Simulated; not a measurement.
# How long does CCSD(T) take for GeSbH2O?

GeSbH2O (SMILES [OH][Ge]=[SbH]) has 5 atoms, and is taken here as neutral and with spin multiplicity 2. A run at the CCSD(T)/def2-SVP level (82 basis functions) finished in 17 s, on 1 thread of an AMD EPYC 9R45 (Zen 5). Every run below took under a minute.

Neighbour distances: Ge–Sb 2.76 Å, Ge–O 1.80 Å, Sb–H 1.73 Å, O–H 0.97 Å. Single points, computed with an electronic-structure code. Settings: unrestricted; core potential. Each run used 1 thread of an AMD EPYC 9R45 (Zen 5).

| Method | Basis | Energy (hartree) | Correlation energy (hartree) | Dipole (D) | Wall time | Notes |
| --- | --- | --- | --- | --- | --- | --- |
| PBE0 | def2-TZVPD (168 functions) | −2393.38696 | – | 0.58 | 11 s | also forces |
| MP2 | def2-TZVPP (157 functions) | −2391.50224 | −0.79857 | – | 14 s | 14 frozen orbitals |
| CCSD(T) | def2-SVP (82 functions) | −2390.86415 | −0.53369 | – | 17 s | 14 frozen orbitals |

No ratio to PBE0/def2-TZVPD is drawn for MP2/def2-TZVPP or CCSD(T)/def2-SVP, since the runs differ in settings.

Another geometry was used too. Neighbour distances: Ge–Sb 2.68 Å, Ge–O 1.78 Å, Sb–H 1.73 Å, O–H 0.96 Å. Single point, computed with an electronic-structure code. Settings: def2-SVP (82 functions); unrestricted; no search from other starts; core potential. r²SCAN-D4 took 2.2 s on 1 thread of an AMD EPYC 9R45 (Zen 5). Result: energy −2393.40539 hartree.

The CCSD(T)/def2-SVP run was launched with `dft run input.yaml --threads 1 --pin off --max-ram 2610MiB --events-out events.jsonl --progress --plain --runs-dir runs`.

Each time is the wall time of a single run on a shared host, where other jobs can slow it. The times of the program are those of a development build of December 2026. Unless noted, its times include a search for a lower state from other starts. The results hold for the settings shown, and need not be converged.
